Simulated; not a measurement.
# InSiH3OF at 11 levels of theory: results, times and hardware

InSiH3OF has 7 atoms, and is taken here with a charge of +1 and with spin multiplicity 1. A run at the CCSD(T)/def2-SVP level (87 basis functions) took 9.3 s, on 1 thread of an Arm Neoverse V2. Every run below took under a minute.

Neighbour distances: In–F 1.88 Å, In–O 1.87 Å, Si–O 1.74 Å, Si–H 1.48 Å. Single points, computed with an electronic-structure code. Settings: def2-SVP (87 functions); core potential. Each run used 1 thread of an Arm Neoverse V2.

| Method | Energy (hartree) | Correlation energy (hartree) | Wall time | Notes |
| --- | --- | --- | --- | --- |
| PBE | −655.68013 | – | 1.8 s |  |
| SVWN5 | −653.33969 | – | 1.1 s |  |
| r²SCAN | −655.96775 | – | 4.5 s |  |
| HF | −653.72356 | – | 0.99 s |  |
| B3LYP | −656.08963 | – | 2.8 s |  |
| PBE0-D4 | −655.70471 | – | 2.7 s |  |
| ωB97M-V | −655.87607 | – | 14 s |  |
| B2PLYP | −655.47168 | – | 4.5 s | 11 frozen orbitals |
| MP2 | −654.27011 | −0.54655 | 1.3 s | 11 frozen orbitals |
| RPA@PBE | −654.53429 | −0.87994 | 5.1 s | 11 frozen orbitals |
| CCSD(T) | −654.30641 | −0.58284 | 9.3 s | 11 frozen orbitals |

On like hardware and at like settings, B2PLYP took about 2.5 times as long as PBE, MP2 about 0.74 times and RPA@PBE about 2.9 times. A ratio under one can come from fewer iterations or a quieter host. No ratio to PBE is drawn for CCSD(T), since the runs differ in settings. MP2 gives 94 % of the correlation energy of CCSD(T).

The CCSD(T) run was launched with `dft run input.yaml --threads 1 --pin off --max-ram 3480MiB --events-out events.jsonl --progress --plain --runs-dir runs`.

Each time is the wall time of a single run on a host shared with other jobs, which makes it rough. The program was a development build of December 2026, and later builds may differ in speed. Unless noted, its times include a search for a lower state from other starts. The results hold for the settings shown, and need not be converged.
